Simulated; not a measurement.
C3H5Ge at 2 levels of theory: results, times and hardware

C3H5Ge has 9 atoms, and is taken here with a charge of −1 and with spin multiplicity 1. A run at the r²SCAN-D4/def2-SVPD level (138 basis functions) finished in 4.5 s, on 2 threads of an Intel Xeon at 2.5 GHz (Skylake/Cascade Lake).

Neighbour distances: Ge–C 1.81 Å, C–C 1.31 to 1.52 Å, C–H 1.09 to 1.11 Å. No bond of normal length joins C3H4Ge and H, which come within 1.93 Å. Single points, run with an electronic-structure code. Each run used 2 threads of an Intel Xeon at 2.5 GHz (Skylake/Cascade Lake).

Method     Basis                      Energy (hartree)  Wall time  Notes
r²SCAN-D4  def2-SVPD (138 functions)  −2193.84733       4.5 s      no search from other starts
HF         STO-3G (38 functions)      −2166.56575       0.59 s

No ratio is drawn from the two times, since the runs differ in settings.

The r²SCAN-D4/def2-SVPD run was launched with:
    dft run input.yaml --threads 2 --pin off --max-ram 4350MiB --events-out events.jsonl --progress --plain --runs-dir runs

Times are wall-clock times, each measured once on a host shared with other jobs, which makes it rough. The times of the program are those of a development build of December 2026. Unless noted, its times include a search for a lower state from other starts. The results hold for the settings shown, and need not be converged.
